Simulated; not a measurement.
# BiN: results and run times by method

The system is a crystal of composition BiN. A run at the r²SCAN level (8 atoms, 6×6×4 k mesh) took 69 s, on 1 thread of an Arm Neoverse V1. Every run below took under five minutes.

Cell: 8 atoms, space group P4/mmm, edges of 5.625, 5.625 and 10.719 Å, angles of 90°, 42.39 Å³ per atom. Single points with forces and stress, computed with an electronic-structure code. Settings: no spin polarisation. Each run used 1 thread of an Arm Neoverse V1.
- PBE (plane waves to 420 eV with PAW; 4×4×2 mesh): 12 s; no gap, pressure 0.1 GPa, largest force 0.242 eV/Å
- r²SCAN (plane waves to 500 eV with PAW; 6×6×4 mesh): 69 s; no gap, pressure −0.9 GPa, largest force 1.274 eV/Å

No ratio is drawn from the two times, since the runs differ in settings.

The r²SCAN run was launched with `dft run input.yaml --threads 1 --pin off --max-ram 2560MiB --backend cpu --events-out ev --progress --plain --runs-dir out`.

Times are wall-clock times, each measured once on a shared host, where other jobs can slow it. The program was a development build of December 2026, and later builds may differ in speed. Results belong to these settings; their convergence is not shown here.
